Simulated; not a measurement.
Timings for C2H9GaOSi: r²SCAN, CCSD(T) and more

C2H9GaOSi (SMILES [CH3][Ga]([OH])[CH2][SiH3]) has 14 atoms, and is taken here as neutral and with spin multiplicity 1. A run at the CCSD(T)/def2-SVP level (137 basis functions) took 35 s, on 2 threads of an Arm Neoverse V1. Every run below took under a minute.

Neighbour distances include: Ga–O 1.79 Å, Ga–C 1.96 Å, Si–C 1.87 Å, Si–H 1.50 Å. Single points, run with an electronic-structure code. Each run used 2 threads of an Arm Neoverse V1.

Method   Basis                       Energy (hartree)  Correlation energy (hartree)  Wall time  Notes
MP2      def2-TZVPP (309 functions)  −2369.09943       −0.96187                      12 s       17 frozen orbitals
CCSD(T)  def2-SVP (137 functions)    −2368.47164       −0.87071                      35 s       17 frozen orbitals

No ratio is drawn from the two times, since the runs differ in settings.

Another geometry was used too. Neighbour distances include: Ga–O 1.73 Å, Ga–C 2.04 to 2.05 Å, Si–C 1.90 Å, Si–H 1.46 to 1.47 Å. Single point, computed with an electronic-structure code. Settings: def2-SVP (137 functions); no search from other starts. r²SCAN-D4 took 3.3 s on 2 threads of an Arm Neoverse V1. Result: energy −2370.64614 hartree, HOMO–LUMO gap 5.44 eV.

The CCSD(T)/def2-SVP run was launched with:
    dft run input.yaml --threads 2 --pin off --max-ram 5220MiB --events-out events.jsonl --progress --plain --runs-dir runs

Times are wall-clock times, each measured once on a host shared with other jobs, which makes it rough. The times of the program are those of a development build of December 2026. Unless noted, its times include a search for a lower state from other starts. The results hold for the settings shown, and need not be converged.
